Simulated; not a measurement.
# GeH2Cl2F2 at 2 levels of theory: results, times and hardware

GeH2Cl2F2 has 7 atoms, and is taken here as neutral and with spin multiplicity 1. A geometry optimisation at the B3LYP/def2-SVP level (106 basis functions) finished in 29 s, on 2 threads of an Arm Neoverse V1.

Neighbour distances at the start: Ge–Cl 2.15 to 2.21 Å, Ge–F 1.73 Å, Ge–H 1.52 Å, F–H 0.93 Å. No bond of normal length joins GeHCl2F and HF, which come within 2.57 Å. Geometry optimisation, computed with an electronic-structure code. Settings: def2-SVP (106 functions). B3LYP took 29 s on 2 threads of an Arm Neoverse V1. Result: energy −3197.76879 hartree, dipole 1.27 D.

Neighbour distances at the start: Ge–Cl 2.14 to 2.15 Å, Ge–F 1.75 Å, Ge–H 1.55 Å, F–H 0.93 Å. No bond of normal length joins GeHCl2F and HF, which come within 1.86 Å. Geometry optimisation, computed with an electronic-structure code. Settings: def2-SVP (106 functions). PBE-D4 took 29 s on 2 threads of an Intel Xeon 6975P-C (Granite Rapids). Result: energy −3196.82228 hartree, dipole 1.21 D.

The B3LYP run was launched with `dft run input.yaml --threads 2 --pin off --max-ram 3072MiB --backend cpu --events-out ev --progress --plain --runs-dir out`.

Each time is the wall time of a single run on a host shared with other jobs, which makes it rough. The times of the program are those of a development build of December 2026. Unless noted, its times include a search for a lower state from other starts. The results hold for the settings shown, and need not be converged.
